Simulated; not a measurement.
# Timings for C4CoFO4: PBE, MP2 and more

C4CoFO4 has 10 atoms, and is taken here as neutral and with spin multiplicity 3, which need not be its ground state. A run at the MP2/def2-TZVP level (324 basis functions) needed 71 s, on 4 threads of an Arm Neoverse V2, building on an earlier run. Every run below took under five minutes.

Neighbour distances: Co–F 1.92 Å, Co–C 1.85 to 2.02 Å, C–O 1.14 Å. Single points, run with an electronic-structure code. Settings: unrestricted; no search from other starts. Each run used 4 threads of an Arm Neoverse V2.
- PBE-D4 (def2-TZVP, 324 functions; started from an earlier run): 7.5 s; energy −1935.46837 hartree
- r²SCAN-D4 (def2-TZVP, 324 functions; started from an earlier run): 15 s; energy −1935.98438 hartree
- HF (STO-3G, 63 functions): 3.2 s; energy −1909.31919 hartree
- B3LYP-D4 (def2-TZVP, 324 functions; started from an earlier run): 20 s; energy −1936.28855 hartree
- PBE0-D4 (def2-TZVP, 324 functions; started from an earlier run): 22 s; energy −1935.40225 hartree
- MP2 (def2-TZVP, 324 functions; 14 frozen orbitals; started from an earlier run): 71 s; energy −1934.29236 hartree, correlation energy −2.31493 hartree

No ratio to PBE-D4/def2-TZVP is drawn for the higher levels, because of a start from an earlier run. ⟨S²⟩ of the unrestricted determinant reaches 3.97, against 2.00 for a pure spin state.

The MP2/def2-TZVP run was launched with `dft run in.yaml --threads 4 --pin off --events-out ev --progress --plain --max-ram 4787MiB`.

Times are wall-clock times, each measured once on a shared host, where other jobs can slow it. The program was a development build of December 2026, and later builds may differ in speed. The results hold for the settings shown, and need not be converged.
